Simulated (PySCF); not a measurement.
# C7H8NO: results and run times by method

C7H8NO (SMILES [NH2+]=C1C=CC(=CO)C=C1) has 17 atoms, and is taken here with a charge of +1 and with spin multiplicity 1. An NMR calculation at the PBE0/pcSseg-1 level (193 basis functions) finished in 41 s in PySCF, on 1 thread of an Arm Neoverse N1. Every run below took under a minute.

Neighbour distances include: C–O 1.30 Å, C–N 1.33 Å, C–C 1.36 to 1.43 Å, O–H 0.97 Å. NMR calculation, computed with PySCF 2.14.0 (with in-house routines). Settings: pcSseg-1 (193 functions); density fitting. PBE0 took 41 s on 1 thread of an Arm Neoverse N1. Result: mean C shielding 40.1 ppm, mean H shielding 24.06 ppm, HOMO–LUMO gap 4.16 eV.

The geometry is the same as above. Single point, run with PySCF 2.14.0 (with in-house routines). Settings: def2-TZVP (327 functions); density fitting. ωB97X-D3(BJ) took 53 s on 1 thread of an Arm Neoverse N1. Result: energy −401.60224 hartree, HOMO–LUMO gap 8.06 eV.

Times are wall-clock times, each measured once on a host shared with other jobs, which makes it rough. The results hold for the settings shown, and need not be converged.
